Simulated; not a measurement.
# How long does HSE06 take for CaZr7O15?

The system is a supercell of composition CaZr7O15 with a charge of −1 per cell. A run at the HSE06 level (23 atoms, 1×1×1 shifted k mesh) finished in 38 s, on 8 threads of an Arm Neoverse V1, building on an earlier run.

Cell: 23 atoms, edges of 7.358 Å, angles of 121°, 121° and 88.2°, 12.05 Å³ per atom. Single points with forces, computed with an electronic-structure code. Settings: a 1×1×1 shifted k mesh; spin-polarised; total moment held. Each run used 8 threads of an Arm Neoverse V1.
- PBE (plane waves to 550 eV with PAW (an earlier set)): 5.3 s; gap 1.09 eV, largest force 0.010 eV/Å, net moment 1.00 μB
- r²SCAN (plane waves to 500 eV with PAW (an earlier set)): 11 s; gap 1.44 eV, largest force 0.141 eV/Å, net moment 1.00 μB
- HSE06 (plane waves to 420 eV with PAW (an earlier set); started from an earlier run; also populations, field gradients and analysis of states): 38 s; gap 2.08 eV, largest force 0.265 eV/Å, net moment 1.00 μB

No ratio to PBE is drawn for r²SCAN or HSE06, since the runs differ in settings. At one k point in this cell, the results of HSE06 may be off.

The HSE06 run was launched with `dft run input.yaml --threads 8 --pin off --max-ram 18841MiB --backend cpu --events-out ev --progress --plain --runs-dir out`.

Each time is the wall time of a single run on a shared host, where other jobs can slow it. The program was a development build of December 2026, and later builds may differ in speed. With spin, its times can include a search for a lower state. Gaps lie between the cell's highest filled and lowest empty level on the k mesh. The 1×1×1 mesh is coarse, and a denser one would cost more. The results hold for the settings shown, and need not be converged.
